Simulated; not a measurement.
# TiN2H4F2: results and run times by method

TiN2H4F2 (SMILES [NH2][Ti]([NH2])([F])[F]) has 9 atoms, and is taken here as neutral and with spin multiplicity 1. A run at the CCSD(T)/def2-TZVPP level (244 basis functions) finished in 3.2 min, on 4 threads of an AMD EPYC 7B13 (Zen 3). Every run below took under five minutes.

Neighbour distances: Ti–F 1.77 Å, Ti–N 1.86 to 1.87 Å, N–H 1.01 Å. Single points, computed with an electronic-structure code. Each one ran with 4 threads of an AMD EPYC 7B13 (Zen 3).

| Method | Basis | Energy (hartree) | Correlation energy (hartree) | HOMO–LUMO gap (eV) | Dipole (D) | Wall time | Notes |
| --- | --- | --- | --- | --- | --- | --- | --- |
| LDA | def2-TZVPP (244 functions) | −1157.24161 | – | 3.64 | – | 1.1 s |  |
| BLYP-D4 | def2-TZVPP (244 functions) | −1161.44674 | – | 3.65 | – | 1.8 s |  |
| B97M-V | def2-TZVPP (244 functions) | −1161.13044 | – | 4.13 | – | 7.0 s |  |
| r²SCAN-D4 | def2-TZVPP (244 functions) | −1161.27583 | – | 4.09 | 2.94 | 3.9 s | also forces |
| BHLYP-D4 | def2-TZVPP (244 functions) | −1161.24959 | – | 8.68 | – | 2.9 s |  |
| HSE06-D4 | def2-TZVPP (244 functions) | −1160.88967 | – | 5.36 | – | 3.0 s |  |
| PBE0-D4 | def2-TZVPP (244 functions) | −1160.91190 | – | 6.16 | – | 2.7 s |  |
| PBE-QIDH | def2-TZVPP (244 functions) | −1160.75082 | – | – | – | 5.5 s | 9 frozen orbitals |
| MP2 | def2-QZVPP (441 functions) | −1160.36934 | −1.48485 | – | – | 15 s | 9 frozen orbitals |
| RPA@PBE | def2-TZVPP (244 functions) | −1160.84180 | −2.10767 | – | – | 6.0 s | 9 frozen orbitals |
| CCSD(T) | def2-TZVPP (244 functions) | −1160.29416 | −1.43960 | – | – | 3.2 min | 9 frozen orbitals |

At the same numerical settings on the same kind of machine, PBE-QIDH/def2-TZVPP took about 4.8 times as long as LDA/def2-TZVPP, RPA@PBE/def2-TZVPP about 5.2 times and CCSD(T)/def2-TZVPP about 170 times. No ratio to LDA/def2-TZVPP is drawn for r²SCAN-D4/def2-TZVPP or MP2/def2-QZVPP, since the runs differ in settings.

The CCSD(T)/def2-TZVPP run was launched with `dft run in.yaml --threads 4 --pin off --events-out ev --progress --plain --max-ram 10444MiB`.

Each time is the wall time of a single run on a shared host, where other jobs can slow it. The program was a development build of December 2026, and later builds may differ in speed. Unless noted, its times include a search for a lower state from other starts. Results belong to these settings; their convergence is not shown here.
